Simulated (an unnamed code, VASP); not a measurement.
# Timings for NaBaCl3: PBE, HSE06 and more

The system is a crystal of composition NaBaCl3. A run at the HSE06 level (5 atoms, 4×4×4 k mesh) needed 54 s in the unnamed code, on 4 threads of an Arm Neoverse V2.

Cell: 5 atoms, space group Pm-3m, edges of 5.968 Å, angles of 90°, 42.51 Å³ per atom. Single points with forces, stress and bands on a path, computed with the unnamed code. Settings: a 4×4×4 k mesh; no spin polarisation.
- PBE (plane waves to 420 eV with PAW): 2.5 s on 2 threads of an Arm Neoverse V1; gap 3.41 eV, pressure 0.1 GPa
- r²SCAN (plane waves to 500 eV with PAW; also fields on a grid): 3.2 s on 4 threads of an Arm Neoverse V2; gap 4.21 eV, pressure 0.0 GPa
- HSE06 (plane waves to 420 eV with PAW): 54 s on 4 threads of an Arm Neoverse V2; gap 4.66 eV, pressure 0.0 GPa

No ratio to PBE is drawn for r²SCAN or HSE06, since the runs differ in hardware or settings. From PBE to HSE06 the gap goes from 3.41 to 4.66 eV.

Starting cell: 5 atoms, space group Pm-3m, edges of 5.890 Å, angles of 90°, 40.87 Å³ per atom. Relaxation of cell and atoms, computed with VASP 6.6.1. Settings: plane waves to 550 eV with PAW (Ba_sv, Cl, Na_pv); a 4×4×4 k mesh; no spin polarisation; r²SCAN+rVV10. Result: relaxed volume 42.46 Å³/atom, gap 4.06 eV.

The HSE06 run was launched with `dft run input.yaml --threads 4 --pin off --max-ram 4608MiB --backend cpu --events-out ev --progress --plain --runs-dir out`.

Times are wall-clock times, each measured once on a host shared with other jobs, which makes it rough. The unnamed code was a development build of December 2026, and later builds may differ in speed. Gaps are read on the k mesh, which can miss the band edges. The results hold for the settings shown, and need not be converged.
